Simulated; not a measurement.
AlSiH2O: results and run times by method

AlSiH2O has 5 atoms, and is taken here as neutral and with spin multiplicity 2. A run at the CCSD(T)/def2-TZVPP level (143 basis functions) needed 42 s, on 2 threads of an Arm Neoverse V2. Every run below took under a minute.

Neighbour distances: Al–Si 2.40 Å, Si–O 1.65 Å, Al–H 1.61 Å, O–H 0.96 Å. Single points, computed with an electronic-structure code. Settings: def2-TZVPP (143 functions); unrestricted. Each run used 2 threads of an Arm Neoverse V2.

Method     Energy (hartree)  Correlation energy (hartree)  Wall time  Notes
PBE-D4     −607.99323        –                             3.7 s
r²SCAN-D4  −608.25694        –                             15 s
B3LYP-D4   −608.39805        –                             4.7 s
PBE0-D4    −608.03281        –                             8.0 s
ωB97M-V    −608.28106        –                             27 s
CCSD(T)    −607.32947        −0.44396                      42 s       11 frozen orbitals

No ratio to PBE-D4 is drawn for the higher levels, because of different settings or searches for a lower state. ⟨S²⟩ of the unrestricted determinant reaches 1.45, against 0.75 for a pure spin state. The T1 diagnostic reaches 0.079, so coupled cluster is less dependable here than usual.

The CCSD(T) run was launched with:
    dft run in.yaml --threads 2 --pin off --events-out ev --progress --plain --max-ram 4352MiB

Each time is the wall time of a single run on a host shared with other jobs, which makes it rough. The program was a development build of December 2026, and later builds may differ in speed. Unless noted, its times include a search for a lower state from other starts. The results hold for the settings shown, and need not be converged.
